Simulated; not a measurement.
# NbH2O2Cl3: results and run times by method

NbH2O2Cl3 (SMILES [OH][Nb]([OH])([Cl])([Cl])[Cl]) has 8 atoms, and is taken here as neutral and with spin multiplicity 3, which need not be its ground state. A run at the PBE0/def2-SVPD level (177 basis functions) needed 50 s, on 2 threads of an Intel Xeon Platinum 8488C (Sapphire Rapids). Every run below took under a minute.

Neighbour distances: Nb–Cl 2.23 to 2.55 Å, Nb–O 1.77 Å, O–H 0.96 Å. Single points, computed with an electronic-structure code. Settings: unrestricted. Each one ran with 2 threads of an Intel Xeon Platinum 8488C (Sapphire Rapids).

| Method | Basis | Energy (hartree) | Wall time | Notes |
| --- | --- | --- | --- | --- |
| r²SCAN-D4 | def2-SVP (123 functions) | −1588.70908 | 4.8 s | no search from other starts; core potential |
| HF | STO-3G (66 functions) | −5228.84289 | 3.3 s |  |

No ratio is drawn from the two times, since the runs differ in settings.

Another geometry was used too. Neighbour distances: Nb–Cl 2.28 to 2.38 Å, Nb–O 1.87 Å, O–H 0.96 Å. Single point, computed with an electronic-structure code. Settings: def2-SVPD (177 functions); unrestricted; core potential. PBE0 took 50 s on 2 threads of an Intel Xeon Platinum 8488C (Sapphire Rapids). Result: energy −1588.20758 hartree.

The PBE0/def2-SVPD run was launched with `dft run input.yaml --threads 2 --pin off --max-ram 5220MiB --events-out events.jsonl --progress --plain --runs-dir runs`.

Times are wall-clock times, each measured once on a shared host, where other jobs can slow it. The times of the program are those of a development build of December 2026. Unless noted, its times include a search for a lower state from other starts. The results hold for the settings shown, and need not be converged.
